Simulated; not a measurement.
Timings for C4H11GaO: LDA, CCSD(T) and more

C4H11GaO has 17 atoms, and is taken here as neutral and with spin multiplicity 1. A run at the CCSD(T)/def2-TZVPP level (357 basis functions) needed 17 s, on one NVIDIA H100 GPU and 2 threads of an AMD EPYC 7R13 (Zen 3). Every run below took under a minute.

Neighbour distances include: Ga–O 2.22 Å, Ga–C 2.03 Å, C–O 1.46 Å, C–C 1.52 Å. Single points, run with an electronic-structure code. Each one ran with one NVIDIA H100 GPU and 2 threads of an AMD EPYC 7R13 (Zen 3).

Method        Basis                       Energy (hartree)  Correlation energy (hartree)  HOMO–LUMO gap (eV)  Dipole (D)  Wall time  Notes
LDA           def2-TZVPP (357 functions)  −2154.11828       –                             4.15                –           14 s
revPBE-D4     def2-TZVPP (357 functions)  −2159.02081       –                             4.35                –           11 s
B97M-V        def2-TZVPP (357 functions)  −2158.81468       –                             4.70                –           8.0 s
r²SCAN-D4     def2-TZVPP (357 functions)  −2159.05292       –                             4.87                2.69        11 s       also forces
CAM-B3LYP-D4  def2-TZVPP (357 functions)  −2159.20922       –                             8.39                –           4.8 s
HSE06-D4      def2-TZVPP (357 functions)  −2158.66231       –                             5.46                –           2.8 s
PBE0-D4       def2-TZVPP (357 functions)  −2158.67761       –                             6.23                –           4.4 s
PBE-QIDH      def2-TZVPP (357 functions)  −2158.30192       –                             –                   –           9.5 s      14 frozen orbitals
MP2           def2-QZVPP (704 functions)  −2157.60127       −1.49765                      –                   –           12 s       14 frozen orbitals
RPA@PBE       def2-TZVPP (357 functions)  −2157.90582       −1.93499                      –                   –           13 s       14 frozen orbitals
CCSD(T)       def2-TZVPP (357 functions)  −2157.33522       −1.28249                      –                   –           17 s       14 frozen orbitals

No ratio to LDA/def2-TZVPP is drawn for the higher levels, because of different settings or a GPU on a shared host.

The CCSD(T)/def2-TZVPP run was launched with:
    dft run in.yaml --threads 2 --pin off --events-out ev --progress --plain --max-ram 32768MiB --backend cuda --devices 0, --max-vram 18GiB

Times are wall-clock times, each measured once on a shared host, where other jobs can slow it. Other jobs may have used the GPU too. The times of the program are those of a development build of December 2026. Unless noted, its times include a search for a lower state from other starts. The results hold for the settings shown, and need not be converged.
